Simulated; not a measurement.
# How long does RPA@PBE take for MoB?

MoB has 2 atoms, and is taken here with a charge of +1 and with spin multiplicity 1. A run at the RPA@PBE/def2-SVP level (45 basis functions) needed 38 s, on 1 thread of an AMD EPYC 7R13 (Zen 3). Every run below took under a minute.

Neighbour distances: Mo–B 1.77 Å. Single points, run with an electronic-structure code. Settings: def2-SVP (45 functions); unrestricted; core potential. Each run used 1 thread of an AMD EPYC 7R13 (Zen 3).

| Method | Energy (hartree) | Correlation energy (hartree) | Wall time | Notes |
| --- | --- | --- | --- | --- |
| PBE | −92.49187 | – | 20 s |  |
| r²SCAN | −92.51985 | – | 48 s | also forces |
| HF | −91.73619 | – | 3.7 s |  |
| B3LYP | −92.53333 | – | 20 s |  |
| PBE0 | −92.45960 | – | 14 s | also forces |
| r²SCANh | −92.50062 | – | 22 s |  |
| B2PLYP | −92.29858 | – | 20 s | 5 frozen orbitals |
| RPA@PBE | −92.03442 | −0.32693 | 38 s | 5 frozen orbitals |

No ratio to PBE is drawn for the higher levels, because of different settings or searches for a lower state. ⟨S²⟩ of the unrestricted determinant reaches 1.97, against 0.00 for a pure spin state.

The RPA@PBE run was launched with `dft run in.yaml --threads 1 --pin off --events-out ev --progress --plain --max-ram 2816MiB --backend cpu`.

Each time is the wall time of a single run on a host shared with other jobs, which makes it rough. The times of the program are those of a development build of December 2026. Unless noted, its times include a search for a lower state from other starts. The results hold for the settings shown, and need not be converged.
